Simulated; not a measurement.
# C7H9B: results and run times by method

C7H9B (SMILES C=CC1=C(C)BC=C1) has 17 atoms, and is taken here as neutral and with spin multiplicity 1. A run at the r²SCAN-D4/def2-SVP level (157 basis functions) finished in 16 s, on 2 threads of an AMD EPYC (Zen 3).

Neighbour distances: C–C 1.33 to 1.50 Å, B–C 1.57 Å, C–H 1.08 to 1.09 Å, B–H 1.17 Å. Single points, computed with an electronic-structure code. Each run used 2 threads of an AMD EPYC (Zen 3).
- r²SCAN-D4 (def2-SVP, 157 functions; no search from other starts): 16 s; energy −296.53051 hartree, HOMO–LUMO gap 1.61 eV
- HF (STO-3G, 49 functions): 2.5 s; energy −291.34505 hartree

No ratio is drawn from the two times, since the runs differ in settings.

The r²SCAN-D4/def2-SVP run was launched with `dft run input.yaml --threads 2 --pin off --max-ram 5220MiB --events-out events.jsonl --progress --plain --runs-dir runs`.

Each time is the wall time of a single run on a host shared with other jobs, which makes it rough. The times of the program are those of a development build of December 2026. Unless noted, its times include a search for a lower state from other starts. The results hold for the settings shown, and need not be converged.
